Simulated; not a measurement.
# The cost of calculations on GaSiSO

GaSiSO (SMILES [O]1[Si]2[S][Ga]12) has 4 atoms, and is taken here as neutral and with spin multiplicity 2. A run at the CCSD(T)/def2-SVP level (82 basis functions) took 19 s, on 1 thread of an Intel Xeon 6975P-C (Granite Rapids). Every run below took under a minute.

Neighbour distances include: Ga–S 2.61 Å, Ga–Si 2.80 Å, Ga–O 1.97 Å, Si–S 2.09 Å. Single points, run with an electronic-structure code. Settings: unrestricted. Each one ran with 1 thread of an Intel Xeon 6975P-C (Granite Rapids).

| Method | Basis | Energy (hartree) | Correlation energy (hartree) | Dipole (D) | Wall time | Notes |
| --- | --- | --- | --- | --- | --- | --- |
| PBE0 | def2-TZVPD (183 functions) | −2687.30588 | – | 0.90 | 14 s | also forces |
| MP2 | def2-TZVPP (163 functions) | −2685.40603 | −0.70332 | – | 34 s | 20 frozen orbitals |
| CCSD(T) | def2-SVP (82 functions) | −2684.72758 | −0.61764 | – | 19 s | 20 frozen orbitals |

No ratio to PBE0/def2-TZVPD is drawn for MP2/def2-TZVPP or CCSD(T)/def2-SVP, since the runs differ in settings.

The CCSD(T)/def2-SVP run was launched with `dft run input.yaml --threads 1 --pin off --max-ram 2610MiB --events-out events.jsonl --progress --plain --runs-dir runs`.

Each time is the wall time of a single run on a host shared with other jobs, which makes it rough. The times of the program are those of a development build of December 2026. Unless noted, its times include a search for a lower state from other starts. Results belong to these settings; their convergence is not shown here.
